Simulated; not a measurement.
# The cost of calculations on VMoCr

The system is a crystal of composition VMoCr. A run at the r²SCAN level (3 atoms, 14×14×14 k mesh) finished in 3.9 min, on 1 thread of an Arm Neoverse N1. Every run below took under five minutes.

Cell: 3 atoms, space group Fmm2, edges of 2.649, 2.649 and 6.422 Å, angles of 97.7°, 97.7° and 110.6°, 13.68 Å³ per atom. Single points with forces, stress, Bader charges and fields on a grid, computed with an electronic-structure code. Settings: plane waves to 500 eV with PAW; a 14×14×14 k mesh; no spin polarisation. Each one ran with 1 thread of an Arm Neoverse N1.

| Method | Gap (eV) | Pressure (GPa) | Largest force (eV/Å) | Wall time |
| --- | --- | --- | --- | --- |
| PBE | none | −1.1 | 0.069 | 2.4 min |
| r²SCAN | none | −4.6 | 0.010 | 3.9 min |

No ratio is drawn from the two times, since the runs differ in settings.

The r²SCAN run was launched with `dft run input.yaml --threads 1 --pin off --max-ram 2560MiB --backend cpu --events-out ev --progress --plain --runs-dir out`.

Each time is the wall time of a single run on a host shared with other jobs, which makes it rough. The times of the program are those of a development build of December 2026. Results belong to these settings; their convergence is not shown here.
